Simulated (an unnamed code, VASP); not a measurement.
Zn16NO15 at 4 levels of theory: results, times and hardware

The system is a supercell of composition Zn16NO15 with a charge of −1 per cell. A run at the HSE06 level (32 atoms, 1×1×1 shifted k mesh) took 76 s in the unnamed code, on 8 threads of an Arm Neoverse N1, building on an earlier run.

Cell: 32 atoms, edges of 6.560, 6.560 and 10.588 Å, angles of 90°, 90° and 120°, 12.33 Å³ per atom. Single points with forces, computed with the unnamed code. Settings: a 1×1×1 shifted k mesh; no spin polarisation. Each run used 8 threads of an Arm Neoverse N1.

Method  Basis                         Gap (eV)  Largest force (eV/Å)  Wall time  Notes
LDA     PAW (an earlier set), 420 eV  2.58      0.071                 6.0 s
PBE     PAW (an earlier set), 550 eV  2.64      0.020                 8.4 s
r²SCAN  PAW (an earlier set), 500 eV  2.98      0.062                 11 s
HSE06   PAW (an earlier set), 420 eV  4.18      0.086                 76 s       started from an earlier run; also populations and analysis of states

No ratio to PBE is drawn for r²SCAN or HSE06, since the runs differ in settings. From LDA to HSE06 the gap goes from 2.58 to 4.18 eV. At one k point in this cell, the results of HSE06 may be off.

The cell is the same as above. Single points with forces and stress, run with VASP 6.6.1. Settings: no spin polarisation.

Method  Basis                   k mesh         Largest force (eV/Å)  Hardware                                 Notes
PBE     PAW (N, O, Zn), 520 eV  1×1×1          0.380                 1 MPI rank, Intel Xeon
r²SCAN  PAW (N, O, Zn), 580 eV  1×1×1 shifted  0.071                 1 MPI rank, Intel Xeon (Emerald Rapids)  symmetry off; also fields on a grid
HSE06   PAW (N, O, Zn), 520 eV  1×1×1 shifted  0.073                 1 MPI rank, AMD EPYC (Zen 5)             PRECFOCK = Fast; symmetry off

The HSE06 (unnamed code) run was launched with:
    dft run input.yaml --threads 8 --pin off --max-ram 19783MiB --backend cpu --events-out ev --progress --plain --runs-dir out

Each time is the wall time of a single run on a host shared with other jobs, which makes it rough. The unnamed code was a development build of December 2026, and later builds may differ in speed. Gaps lie between the cell's highest filled and lowest empty level on the k mesh. The 1×1×1 mesh is coarse, and a denser one would cost more. Results belong to these settings; their convergence is not shown here.
